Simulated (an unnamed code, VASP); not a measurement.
# Tl2GeF4 at 2 levels of theory: results, times and hardware

The system is a crystal of composition Tl2GeF4. A relaxation of cell and atoms at the r²SCAN+rVV10 level (7 atoms, 6×6×6 k mesh) needed 56 s in the unnamed code, on 4 threads of an Arm Neoverse V1.

Starting cell: 7 atoms, space group I-42m, edges of 5.687 Å, angles of 108.5°, 108.5° and 111.5°, 20.21 Å³ per atom. Relaxation of cell and atoms, run with the unnamed code. Further output: fields on a grid. Settings: plane waves to 500 eV with PAW; a 6×6×6 k mesh; no spin polarisation. r²SCAN+rVV10 took 56 s on 4 threads of an Arm Neoverse V1. Result: relaxed volume 19.31 Å³/atom, gap 1.62 eV.

The cell is the same as at the start above. Single point with forces and stress, run with VASP 6.6.1. Settings: plane waves to 600 eV with PAW (F, Ge_d, Tl_d); a 6×6×6 k mesh; no spin polarisation. PBEsol with 1 MPI rank on an AMD EPYC (Zen 5). Result: gap 1.07 eV, pressure −0.1 GPa, largest force 0.028 eV/Å.

The r²SCAN+rVV10 run was launched with `dft run input.yaml --threads 4 --pin off --max-ram 4608MiB --backend cpu --events-out ev --progress --plain --runs-dir out`.

Times are wall-clock times, each measured once on a shared host, where other jobs can slow it. The times of the unnamed code are those of a development build of December 2026. Gaps are read on the k mesh, which can miss the band edges. Results belong to these settings; their convergence is not shown here.
